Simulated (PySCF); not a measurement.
# Timings for C4H6GeS: CAM-B3LYP and PBE0

C4H6GeS (SMILES [GeH3][c]1cccs1) has 12 atoms, and is taken here as neutral and with spin multiplicity 1. A TDDFT calculation at the PBE0/def2-SVPD level (193 basis functions) needed 23 s in PySCF, on 1 thread of an Arm Neoverse V1.

Neighbour distances include: Ge–C 1.93 Å, C–S 1.72 to 1.73 Å, C–C 1.36 to 1.41 Å, Ge–H 1.49 Å. TDDFT calculation with polarisability, run with PySCF 2.14.0 (with in-house routines). Settings: def2-SVPD (193 functions); density fitting. PBE0 (6 singlets and 2 triplets) took 23 s on 1 thread of an Arm Neoverse V1. Result: lowest singlet excitation 5.60 eV, HOMO–LUMO gap 6.27 eV.

Another geometry was used too. Neighbour distances include: Ge–C 1.94 Å, C–S 1.71 to 1.72 Å, C–C 1.37 to 1.42 Å, Ge–H 1.54 Å. TDDFT calculation with polarisability, computed with PySCF 2.14.0 (with in-house routines). Settings: def2-SVPD (193 functions); density fitting; continuum solvent, chloroform. CAM-B3LYP (6 singlets) took 59 s on 1 thread of an Intel Xeon at 2.7 GHz. Result: lowest singlet excitation 5.51 eV, HOMO–LUMO gap 8.48 eV.

Times are wall-clock times, each measured once on a shared host, where other jobs can slow it. The results hold for the settings shown, and need not be converged.
